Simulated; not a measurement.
# How long does CCSD(T) take for AlH3S2?

AlH3S2 has 6 atoms, and is taken here as neutral and with spin multiplicity 1. A run at the CCSD(T)/def2-TZVPP level (168 basis functions) finished in 18 s, on 2 threads of an Arm Neoverse V2. Every run below took under a minute.

Neighbour distances: S–S 2.08 Å, Al–S 2.25 to 2.42 Å, S–H 1.35 Å, Al–H 1.58 Å. Single points, run with an electronic-structure code. Settings: def2-TZVPP (168 functions). Each run used 2 threads of an Arm Neoverse V2.
- PBE-D4: 1.6 s; energy −1040.20560 hartree
- r²SCAN-D4: 3.5 s; energy −1040.60179 hartree
- B3LYP-D4: 2.3 s; energy −1040.75027 hartree
- PBE0-D4: 2.1 s; energy −1040.29335 hartree, HOMO–LUMO gap 5.86 eV
- ωB97M-V: 8.0 s; energy −1040.61589 hartree
- CCSD(T) (15 frozen orbitals): 18 s; energy −1039.29568 hartree, correlation energy −0.50609 hartree

With matching settings and hardware, r²SCAN-D4 took about 2.1 times as long as PBE-D4, ωB97M-V about 4.9 times and CCSD(T) about 11 times.

The CCSD(T) run was launched with `dft run in.yaml --threads 2 --pin off --events-out ev --progress --plain --max-ram 4352MiB`.

Times are wall-clock times, each measured once on a shared host, where other jobs can slow it. The program was a development build of December 2026, and later builds may differ in speed. Unless noted, its times include a search for a lower state from other starts. The results hold for the settings shown, and need not be converged.
